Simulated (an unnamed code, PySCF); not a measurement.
# The cost of calculations on C4H7N2

C4H7N2 (SMILES Cc1c[nH+]c[nH]1) has 13 atoms, and is taken here with a charge of +1 and with spin multiplicity 1. A run at the CCSD(T)/def2-SVP level (119 basis functions) took 21 s in the unnamed code, on 2 threads of an Intel Xeon at 2.7 GHz.

Neighbour distances: C–N 1.33 to 1.38 Å, C–C 1.37 to 1.48 Å, N–H 1.02 Å, C–H 1.09 to 1.10 Å. Single points, computed with the unnamed code. Each run used 2 threads of an Intel Xeon at 2.7 GHz.

| Method | Basis | Energy (hartree) | Correlation energy (hartree) | Wall time | Notes |
| --- | --- | --- | --- | --- | --- |
| MP2 | def2-TZVPP (284 functions) | −265.38603 | −1.04176 | 12 s | 6 frozen orbitals |
| CCSD(T) | def2-SVP (119 functions) | −264.98405 | −0.93252 | 21 s | 6 frozen orbitals |

No cost ratio is given, since the runs differ in settings.

Neighbour distances: C–N 1.33 to 1.38 Å, C–C 1.37 to 1.48 Å, N–H 1.02 Å, C–H 1.09 to 1.10 Å. Single points, computed with PySCF 2.14.0 (with in-house routines). Settings: def2-TZVP (228 functions); density fitting. Hardware for each run: 1 thread of an Arm Neoverse V1.

| Method | Energy (hartree) | HOMO–LUMO gap (eV) |
| --- | --- | --- |
| BP86-D3(BJ) | −266.03495 | 4.76 |
| PBE0-D3(BJ) | −265.71761 | 6.79 |

Another geometry was used too. Neighbour distances: C–N 1.33 to 1.37 Å, C–C 1.37 to 1.48 Å, N–H 1.01 Å, C–H 1.07 to 1.09 Å. Single point, run with the unnamed code. Settings: def2-SVP (119 functions); no search from other starts. r²SCAN-D4 took 2.8 s on 2 threads of an Intel Xeon at 2.7 GHz. Result: energy −265.57534 hartree.

The CCSD(T)/def2-SVP run was launched with `dft run input.yaml --threads 2 --pin off --max-ram 4350MiB --events-out events.jsonl --progress --plain --runs-dir runs`.

Times are wall-clock times, each measured once on a host shared with other jobs, which makes it rough. The times of the unnamed code are those of a development build of December 2026. Unless noted, its times include a search for a lower state from other starts. The results hold for the settings shown, and need not be converged.
